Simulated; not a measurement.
# What PBE and CCSD(T) cost for C2H10N2Si2

C2H10N2Si2 has 16 atoms, and is taken here as neutral and with spin multiplicity 1. A run at the CCSD(T)/def2-SVP level (142 basis functions) took 7.5 s, on one NVIDIA H100 GPU and 2 threads of an AMD EPYC 7R13 (Zen 3), building on an earlier run. Every run below took under a minute.

Neighbour distances include: Si–Si 2.54 Å, Si–N 1.75 Å, C–N 1.44 Å, Si–H 1.50 Å. Single points, run with an electronic-structure code. Settings: no search from other starts.

| Method | Basis | Energy (hartree) | Correlation energy (hartree) | HOMO–LUMO gap (eV) | Dipole (D) | Wall time | Hardware | Notes |
| --- | --- | --- | --- | --- | --- | --- | --- | --- |
| BLYP-D4 | def2-TZVP (258 functions) | −770.80727 | – | 3.88 | – | 3.7 s | 2 threads, AMD EPYC 7R13 (Zen 3) | started from an earlier run |
| PBE-D4 | def2-TZVP (258 functions) | −770.33364 | – | 3.87 | 0.02 | 4.8 s | 2 threads, AMD EPYC 7R13 (Zen 3) | started from an earlier run; also forces |
| r²SCAN-D4 | def2-TZVP (258 functions) | −770.71174 | – | 4.47 | – | 7.5 s | 2 threads, AMD EPYC 7R13 (Zen 3) | started from an earlier run |
| HF | STO-3G (48 functions) | −759.37408 | – | 17.85 | – | 0.35 s | 2 threads, AMD EPYC 7R13 (Zen 3) |  |
| CAM-B3LYP-D4 | def2-TZVP (258 functions) | −770.80549 | – | 8.37 | – | 7.0 s | 2 threads, AMD EPYC 7R13 (Zen 3) | started from an earlier run |
| PBE0-D4 | def2-TZVP (258 functions) | −770.41461 | – | 6.05 | – | 6.0 s | 2 threads, AMD EPYC 7R13 (Zen 3) | started from an earlier run |
| B2PLYP | def2-TZVP (258 functions) | −770.46049 | – | – | – | 11 s | 2 threads, AMD EPYC 7R13 (Zen 3) | 14 frozen orbitals; started from an earlier run |
| MP2 | def2-TZVP (258 functions) | −769.46057 | −0.97326 | – | – | 7.0 s | 2 threads, AMD EPYC 7R13 (Zen 3) | 14 frozen orbitals; started from an earlier run |
| RPA@PBE | def2-TZVP (258 functions) | −770.05552 | −1.64323 | – | – | 11 s | 2 threads, AMD EPYC 7R13 (Zen 3) | 14 frozen orbitals; started from an earlier run |
| CCSD(T) | def2-SVP (142 functions) | −768.96704 | −0.90459 | – | – | 7.5 s | 1 × NVIDIA H100 + 2 threads, AMD EPYC 7R13 (Zen 3) | 14 frozen orbitals; started from an earlier run |

No ratio to PBE-D4/def2-TZVP is drawn for the higher levels, since the runs differ in hardware or settings.

The CCSD(T)/def2-SVP run was launched with `dft run in.yaml --threads 2 --pin off --events-out ev --progress --plain --max-ram 32768MiB --backend cuda --devices 0, --max-vram 18GiB`.

Times are wall-clock times, each measured once on a shared host, where other jobs can slow it. Other jobs may have used the GPU too. The program was a development build of December 2026, and later builds may differ in speed. The results hold for the settings shown, and need not be converged.
